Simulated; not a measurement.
# K2PtH4: results and run times by method

The system is a crystal of composition K2PtH4. A run at the HSE06 level (7 atoms, 4×4×4 k mesh) finished in 53 s, on 4 threads of an Arm Neoverse V1. Every run below took under a minute.

Cell: 7 atoms, space group I4/mmm, edges of 5.599 Å, angles of 118.3°, 118.3° and 93.1°, 18.17 Å³ per atom. Single points with forces, stress and bands on a path, computed with an electronic-structure code. Settings: no spin polarisation. Each run used 4 threads of an Arm Neoverse V1.
- PBE (plane waves to 420 eV with PAW; 6×6×6 mesh; also fields on a grid): 3.2 s; gap 2.67 eV, pressure 1.1 GPa, largest force 0.152 eV/Å
- r²SCAN (plane waves to 500 eV with PAW; 6×6×6 mesh): 4.3 s; gap 3.02 eV, pressure 0.0 GPa, largest force 0.005 eV/Å
- HSE06 (plane waves to 420 eV with PAW; 4×4×4 mesh): 53 s; gap 3.74 eV, pressure 0.4 GPa, largest force 0.010 eV/Å
- PBE0 (plane waves to 420 eV with PAW; 4×4×4 mesh): 54 s; gap 4.47 eV, pressure 0.4 GPa, largest force 0.004 eV/Å

No ratio to PBE is drawn for r²SCAN, HSE06 or PBE0, since the runs differ in settings.

Starting cell: 7 atoms, space group I4/mmm, edges of 5.569 Å, angles of 118.4°, 118.4° and 92.8°, 17.86 Å³ per atom. Relaxation of cell and atoms, computed with an electronic-structure code. Settings: plane waves to 500 eV with PAW; a 6×6×6 k mesh; no spin polarisation. r²SCAN+rVV10 took 16 s on 4 threads of an Arm Neoverse V1. Result: relaxed volume 17.66 Å³/atom, gap 2.99 eV.

The HSE06 run was launched with `dft run input.yaml --threads 4 --pin off --max-ram 5529MiB --backend cpu --events-out ev --progress --plain --runs-dir out`.

Times are wall-clock times, each measured once on a shared host, where other jobs can slow it. The times of the program are those of a development build of December 2026. Gaps are read on the k mesh, which can miss the band edges. Results belong to these settings; their convergence is not shown here.
